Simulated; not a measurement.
C2H9BO: results and run times by method

C2H9BO has 13 atoms, and is taken here with a charge of +1 and with spin multiplicity 2. A run at the PBE0-D4/def2-TZVP level (178 basis functions) took 5.5 s, on 4 threads of an Arm Neoverse V2, building on an earlier run. Every run below took under ten seconds.

Neighbour distances: C–O 1.44 Å, B–O 1.65 Å, C–H 1.10 to 1.11 Å, B–H 1.23 Å. Single points, computed with an electronic-structure code. Settings: def2-TZVP (178 functions); unrestricted; no search from other starts; started from an earlier run. Each one ran with 4 threads of an Arm Neoverse V2.

Method     Energy (hartree)  Wall time
PBE-D4     −181.11992        2.7 s
r²SCAN-D4  −181.24853        5.5 s
PBE0-D4    −181.13298        5.5 s

No ratio to PBE-D4 is drawn for r²SCAN-D4 or PBE0-D4, because of a start from an earlier run.

The PBE0-D4 run was launched with:
    dft run in.yaml --threads 4 --pin off --events-out ev --progress --plain --max-ram 3916MiB

Each time is the wall time of a single run on a host shared with other jobs, which makes it rough. The times of the program are those of a development build of December 2026. Results belong to these settings; their convergence is not shown here.
